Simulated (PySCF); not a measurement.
# What ωB97X and PBE0 cost for C3H4FO3

C3H4FO3 (SMILES O=C1OC(F)C[OH+]1) has 11 atoms, and is taken here with a charge of +1 and with spin multiplicity 1. A run at the PBE0-D3(BJ)/def2-TZVP level (241 basis functions) took 22 s in PySCF, on 1 thread of an Arm Neoverse N1. Every run below took under a minute.

Neighbour distances include: C–F 1.33 Å, C–O 1.15 to 1.58 Å, C–C 1.53 Å, O–H 0.98 Å. Single points, run with PySCF 2.14.0 (with in-house routines). Settings: def2-TZVP (241 functions); density fitting. Each run used 1 thread of an Arm Neoverse N1.
- PBE0-D3(BJ): 22 s; energy −441.64198 hartree, HOMO–LUMO gap 10.11 eV
- ωB97X-D3(BJ): 26 s; energy −442.19122 hartree, HOMO–LUMO gap 14.78 eV

Each time is the wall time of a single run on a shared host, where other jobs can slow it. Results belong to these settings; their convergence is not shown here.
